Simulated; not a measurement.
What PBE and r²SCAN cost for Li3Lu2P3

The system is a crystal of composition Li3Lu2P3. A run at the r²SCAN level (8 atoms, 8×8×4 k mesh) took 48 s, on 1 thread of an Intel Xeon 6975P-C (Granite Rapids). Every run below took under five minutes.

Starting cell: 8 atoms, space group P-4m2, edges of 3.727, 3.727 and 9.899 Å, angles of 90°, 17.19 Å³ per atom. Relaxation of cell and atoms, computed with an electronic-structure code. Further output: fields on a grid. Settings: plane waves to 420 eV with PAW; an 8×8×4 k mesh; no spin polarisation. PBE took 2.6 min on 1 thread of an Intel Xeon 6975P-C (Granite Rapids). Result: relaxed volume 17.23 Å³/atom, no gap.

Another cell: 8 atoms, space group P-4m2, edges of 3.733, 3.733 and 9.887 Å, angles of 90°, 17.23 Å³ per atom. Single point with forces and stress, run with an electronic-structure code. Settings: plane waves to 500 eV with PAW; an 8×8×4 k mesh; no spin polarisation. r²SCAN took 48 s on 1 thread of an Intel Xeon 6975P-C (Granite Rapids). Result: no gap, pressure −0.4 GPa, largest force 0.131 eV/Å.

A busy host probably lengthened the run of r²SCAN.

The r²SCAN run was launched with:
    dft run input.yaml --threads 1 --pin off --max-ram 2560MiB --backend cpu --events-out ev --progress --plain --runs-dir out

Each time is the wall time of a single run on a shared host, where other jobs can slow it. The times of the program are those of a development build of December 2026. The results hold for the settings shown, and need not be converged.
